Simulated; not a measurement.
# CH6AlGaGe at 2 levels of theory: results, times and hardware

CH6AlGaGe has 10 atoms, and is taken here as neutral and with spin multiplicity 1. A run at the r²SCAN-D4/def2-SVP level (126 basis functions) finished in 2.7 s, on 2 threads of an Arm Neoverse V2.

Neighbour distances include: Ga–Al 2.78 Å, Ge–C 1.94 Å, Al–C 2.07 Å, Ge–H 1.78 Å. Single points, run with an electronic-structure code. Each run used 2 threads of an Arm Neoverse V2.

| Method | Basis | Energy (hartree) | Wall time | Notes |
| --- | --- | --- | --- | --- |
| r²SCAN-D4 | def2-SVP (126 functions) | −4285.26004 | 2.7 s | no search from other starts |
| HF | STO-3G (56 functions) | −4232.31993 | 1.5 s |  |

No ratio is drawn from the two times, since the runs differ in settings.

The r²SCAN-D4/def2-SVP run was launched with `dft run input.yaml --threads 2 --pin off --max-ram 4350MiB --events-out events.jsonl --progress --plain --runs-dir runs`.

Times are wall-clock times, each measured once on a shared host, where other jobs can slow it. The program was a development build of December 2026, and later builds may differ in speed. Unless noted, its times include a search for a lower state from other starts. The results hold for the settings shown, and need not be converged.
